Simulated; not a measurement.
# What PBE and B3LYP cost for C2H10BN

C2H10BN has 14 atoms, and is taken here as neutral and with spin multiplicity 1. A geometry optimisation at the B3LYP-D4/def2-SVP level (106 basis functions) took 82 s, on 2 threads of an Arm Neoverse V1.

Neighbour distances at the start include: B–N 1.48 Å, B–C 1.58 to 1.59 Å, N–H 1.01 Å, C–H 1.10 to 1.11 Å. No bond of normal length joins C2H8BN and H2, which come within 2.23 Å. Geometry optimisation, computed with an electronic-structure code. Settings: def2-SVP (106 functions). B3LYP-D4 took 82 s on 2 threads of an Arm Neoverse V1. Result: energy −161.77374 hartree, dipole 1.29 D.

Neighbour distances at the start include: B–N 1.48 Å, B–C 1.58 Å, N–H 1.02 Å, C–H 1.10 to 1.11 Å. No bond of normal length joins C2H8BN and H2, which come within 2.16 Å. Geometry optimisation, run with an electronic-structure code. Settings: 6-31G* (80 functions). PBE-D4 took 65 s on 1 thread of an Arm Neoverse V1. Result: energy −161.62269 hartree, dipole 1.34 D.

The B3LYP-D4/def2-SVP run was launched with `dft run input.yaml --threads 2 --pin off --max-ram 3072MiB --backend cpu --events-out ev --progress --plain --runs-dir out`.

Times are wall-clock times, each measured once on a host shared with other jobs, which makes it rough. The program was a development build of December 2026, and later builds may differ in speed. Unless noted, its times include a search for a lower state from other starts. Results belong to these settings; their convergence is not shown here.
